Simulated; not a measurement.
How long does r²SCAN take for C4H10BFO?

C4H10BFO (SMILES BOC(C)(F)CC) has 17 atoms, and is taken here as neutral and with spin multiplicity 1. A run at the r²SCAN-D4/def2-SVP level (148 basis functions) took 1.9 s, on 4 threads of an Arm Neoverse V1.

Neighbour distances include: C–F 1.39 Å, C–O 1.39 Å, B–O 1.33 Å, C–C 1.52 to 1.53 Å. Single points, computed with an electronic-structure code. Hardware for each run: 4 threads of an Arm Neoverse V1.

Method     Basis                     Energy (hartree)  Wall time  Notes
r²SCAN-D4  def2-SVP (148 functions)  −357.93441        1.9 s      no search from other starts
HF         STO-3G (45 functions)     −351.77142        0.20 s

No cost ratio is given, since the runs differ in settings.

The r²SCAN-D4/def2-SVP run was launched with:
    dft run input.yaml --threads 4 --pin off --max-ram 7830MiB --events-out events.jsonl --progress --plain --runs-dir runs

Each time is the wall time of a single run on a shared host, where other jobs can slow it. The times of the program are those of a development build of December 2026. Unless noted, its times include a search for a lower state from other starts. The results hold for the settings shown, and need not be converged.
